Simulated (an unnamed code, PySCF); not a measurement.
# C5H7N: results and run times by method

C5H7N (SMILES Cc1ccc[nH]1) has 13 atoms, and is taken here as neutral and with spin multiplicity 1. A run at the CCSD(T)/def2-TZVPP level (284 basis functions) finished in 2.8 min in the unnamed code, on 4 threads of an Intel Xeon 6975P-C (Granite Rapids).

Neighbour distances: C–N 1.37 Å, C–C 1.37 to 1.48 Å, N–H 1.00 Å, C–H 1.08 to 1.09 Å. Single points, run with the unnamed code. Each one ran with 4 threads of an Intel Xeon 6975P-C (Granite Rapids).

| Method | Basis | Energy (hartree) | Correlation energy (hartree) | HOMO–LUMO gap (eV) | Dipole (D) | Wall time | Notes |
| --- | --- | --- | --- | --- | --- | --- | --- |
| BLYP-D4 | def2-TZVPP (284 functions) | −249.49677 | – | 4.90 | – | 1.8 s |  |
| revPBE-D4 | def2-TZVPP (284 functions) | −249.54936 | – | 4.98 | – | 1.6 s |  |
| B97M-V | def2-TZVPP (284 functions) | −249.58354 | – | 5.33 | – | 5.5 s |  |
| r²SCAN-D4 | def2-TZVPP (284 functions) | −249.43941 | – | 5.33 | 2.03 | 3.4 s | also forces |
| BHLYP-D4 | def2-TZVPP (284 functions) | −249.43871 | – | 8.27 | – | 2.3 s |  |
| HSE06-D4 | def2-TZVPP (284 functions) | −249.28061 | – | 6.13 | – | 2.4 s |  |
| PBE0-D4 | def2-TZVPP (284 functions) | −249.29550 | – | 6.89 | – | 2.2 s |  |
| PBE-QIDH | def2-TZVPP (284 functions) | −249.24617 | – | – | – | 4.7 s | 6 frozen orbitals |
| MP2 | def2-QZVPP (552 functions) | −249.04153 | −1.08522 | – | – | 24 s | 6 frozen orbitals |
| RPA@PBE | def2-TZVPP (284 functions) | −249.51493 | −1.62107 | – | – | 4.6 s | 6 frozen orbitals |
| CCSD(T) | def2-TZVPP (284 functions) | −249.04243 | −1.09729 | – | – | 2.8 min | 6 frozen orbitals |

At the same numerical settings on the same kind of machine, PBE-QIDH/def2-TZVPP took about 2.7 times as long as BLYP-D4/def2-TZVPP, RPA@PBE/def2-TZVPP about 2.6 times and CCSD(T)/def2-TZVPP about 97 times. No ratio to BLYP-D4/def2-TZVPP is drawn for r²SCAN-D4/def2-TZVPP or MP2/def2-QZVPP, since the runs differ in settings.

Neighbour distances at the start: C–N 1.38 Å, C–C 1.39 to 1.49 Å, N–H 1.02 Å, C–H 1.10 to 1.11 Å. Geometry optimisations, computed with the unnamed code. Each one ran with 4 threads of an Intel Xeon at 2.5 GHz (Skylake/Cascade Lake).

| Method | Basis | Energy (hartree) | Dipole (D) | Wall time |
| --- | --- | --- | --- | --- |
| PBE-D4 | def2-SVP (119 functions) | −249.00189 | 2.12 | 28 s |
| r²SCAN-D4 | def2-TZVPP (284 functions) | −249.43954 | 2.03 | 43 s |
| B3LYP-D4 | def2-TZVPP (284 functions) | −249.60723 | 1.98 | 67 s |

No ratio to PBE-D4/def2-SVP is drawn for r²SCAN-D4/def2-TZVPP or B3LYP-D4/def2-TZVPP, since the runs differ in settings.

Neighbour distances: C–N 1.37 Å, C–C 1.37 to 1.48 Å, N–H 1.00 Å, C–H 1.08 to 1.09 Å. Single points, run with PySCF 2.14.0.

| Method | Basis | Energy (hartree) | Correlation energy (hartree) | HOMO–LUMO gap (eV) | Dipole (D) | Hardware | Notes |
| --- | --- | --- | --- | --- | --- | --- | --- |
| PBE | cc-pVDZ (119 functions) | −249.17831 | – | 5.08 | 2.10 | 1 thread, Intel Xeon at 2.7 GHz |  |
| TPSS | cc-pVDZ (119 functions) | −249.55016 | – | 5.24 | 2.06 | 1 thread, Intel Xeon at 2.7 GHz |  |
| B3LYP | 6-31+G* (122 functions) | −249.49275 | – | 5.52 | 2.05 | 1 thread, Intel Xeon at 2.5 GHz (Skylake/Cascade Lake) | also forces |
| CCSD(T) | cc-pVDZ (119 functions) | −248.78570 | −0.91455 | – | – | 1 thread, Intel Xeon at 2.7 GHz | 6 frozen orbitals |

The CCSD(T)/def2-TZVPP run was launched with `dft run in.yaml --threads 4 --pin off --events-out ev --progress --plain --max-ram 10444MiB`.

Each time is the wall time of a single run on a host shared with other jobs, which makes it rough. The unnamed code was a development build of December 2026, and later builds may differ in speed. Unless noted, its times include a search for a lower state from other starts. The results hold for the settings shown, and need not be converged.
